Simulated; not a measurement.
# WPH9O: results and run times by method

WPH9O has 12 atoms, and is taken here as neutral and with spin multiplicity 1. A geometry optimisation at the B3LYP-D4/def2-mTZVP level (109 basis functions) needed 72 s, on 4 threads of an Arm Neoverse V2. Every run below took under five minutes.

Neighbour distances at the start: W–O 1.89 Å, W–H 1.66 to 1.73 Å, P–H 1.42 to 1.43 Å, O–H 0.97 Å. No bond of normal length joins WH6O and PH3, which come within 1.87 Å. Geometry optimisation, computed with an electronic-structure code. Settings: def2-mTZVP (109 functions); core potential. B3LYP-D4 took 72 s on 4 threads of an Arm Neoverse V2. Result: energy −489.07620 hartree, dipole 2.72 D.

Neighbour distances at the start: W–O 1.89 Å, W–H 1.67 to 1.68 Å, P–H 1.41 Å, O–H 0.94 Å. No bond of normal length joins WH6O and PH3, which come within 2.07 Å. Geometry optimisation, run with an electronic-structure code. Settings: def2-SVP (109 functions); core potential. HF took 18 s on 2 threads of an Intel Xeon at 2.8 GHz (Skylake/Cascade Lake). Result: energy −486.94874 hartree, dipole 2.35 D.

The B3LYP-D4/def2-mTZVP run was launched with `dft run input.yaml --threads 4 --pin off --max-ram 5120MiB --backend cpu --events-out ev --progress --plain --runs-dir out`.

Each time is the wall time of a single run on a host shared with other jobs, which makes it rough. The times of the program are those of a development build of December 2026. Unless noted, its times include a search for a lower state from other starts. Results belong to these settings; their convergence is not shown here.
